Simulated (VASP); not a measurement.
# How long does r²SCAN take for HfSiTe2?

The system is a slab of composition HfSiTe2. A run at the r²SCAN-D3(BJ) level (4 atoms, 9×9×1 k mesh) took 45 min in VASP, with 1 MPI rank on an AMD EPYC (Zen 5).

Cell: 4 atoms, edges of 3.866, 3.866 and 19.209 Å, angles of 90°, 90° and 120°. Single points with forces, stress and populations, run with VASP 6.6.1. Settings: a 9×9×1 k mesh; spin-polarised.
- PBE-D3(BJ) (plane waves to 400 eV with PAW (Hf_pv, Si, Te)): 14 min with 1 MPI rank on an Intel Xeon; no gap, largest force 0.686 eV/Å
- r²SCAN-D3(BJ) (plane waves to 440 eV with PAW (Hf_pv, Si, Te); also fields on a grid): 45 min with 1 MPI rank on an AMD EPYC (Zen 5); no gap, largest force 0.679 eV/Å

No ratio is drawn from the two times, since the runs differ in hardware and settings. The forces show that the atoms are well away from equilibrium. The time of r²SCAN-D3(BJ) includes a first step with PBE, which took 13 min.

Each step of the r²SCAN-D3(BJ) run was launched with `mpirun -np 1 vasp_std > vasp.out`.

Each time is the wall time of a single run on a host shared with other jobs, which makes it rough. The results hold for the settings shown, and need not be converged.
